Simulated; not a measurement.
What PBE and RPA@PBE cost for Ga8As8H22

Ga8As8H22 has 38 atoms, and is taken here as neutral and with spin multiplicity 1. A run at the RPA@PBE/def2-SVP level (622 basis functions) took 18 s, on one NVIDIA H100 GPU and 4 threads of an AMD EPYC 7R13 (Zen 3), building on an earlier run.

Neighbour distances: Ga–As 2.46 to 2.55 Å, As–H 1.52 to 1.53 Å, Ga–H 1.58 Å. Single points, run with an electronic-structure code. Settings: def2-SVP (622 functions); no search from other starts. Each run used one NVIDIA H100 GPU and 4 threads of an AMD EPYC 7R13 (Zen 3).

Method      Energy (hartree)  Correlation energy (hartree)  HOMO–LUMO gap (eV)  Dipole (D)  Wall time  Notes
PBE-D4      −33290.31099      –                             3.90                0.12        4.9 s      density fitting; started from an earlier run; also forces
r²SCAN-D4   −33295.25862      –                             4.32                –           4.6 s      density fitting; started from an earlier run
HF          −33268.53693      –                             –                   0.17        8.5 s      density fitting; also forces
PBE0-D4     −33291.19539      –                             5.57                0.10        9.0 s      density fitting; started from an earlier run; also forces
r²SCAN0-D4  −33294.94635      –                             5.80                –           6.0 s      density fitting; started from an earlier run
PBE-QIDH    −33285.69631      –                             –                   –           18 s       144 frozen orbitals; density fitting; started from an earlier run
MP2         −33272.25248      −3.71459                      –                   –           17 s       144 frozen orbitals; started from an earlier run
RPA@PBE     −33273.68098      −5.49484                      –                   –           18 s       144 frozen orbitals; started from an earlier run

No ratio to PBE-D4 is drawn for the higher levels, because of different settings or a start from an earlier run.

The RPA@PBE run was launched with:
    dft run in.yaml --threads 4 --pin off --events-out ev --progress --plain --max-ram 46080MiB --backend cuda --devices 0, --max-vram 37GiB

Each time is the wall time of a single run on a host shared with other jobs, which makes it rough. Other jobs may have used the GPU too. The times of the program are those of a development build of December 2026. The results hold for the settings shown, and need not be converged.
